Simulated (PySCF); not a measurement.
# C9H12F: results and run times by method

C9H12F (SMILES C#CC1(F)CCCC[C+]1C) has 22 atoms, and is taken here with a charge of +1 and with spin multiplicity 1. An NMR calculation at the PBE0/def2-SVP level (200 basis functions) needed 34 s in PySCF, on 1 thread of an Intel Xeon at 2.6 GHz. Every run below took under five minutes.

Neighbour distances: C–F 1.38 Å, C–C 1.20 to 1.58 Å, C–H 1.05 to 1.10 Å. NMR calculations, computed with PySCF 2.14.0 (with in-house routines). Settings: density fitting. Each one ran with 1 thread of an Intel Xeon at 2.6 GHz.
- PBE (pcSseg-1, 230 functions): 77 s; mean C shielding 80.0 ppm, mean H shielding 27.85 ppm, HOMO–LUMO gap 1.97 eV
- PBE0 (def2-SVP, 200 functions): 34 s; mean C shielding 102.6 ppm, mean H shielding 28.30 ppm, HOMO–LUMO gap 4.07 eV

No cost ratio is given, since the runs differ in settings.

Times are wall-clock times, each measured once on a host shared with other jobs, which makes it rough. Results belong to these settings; their convergence is not shown here.
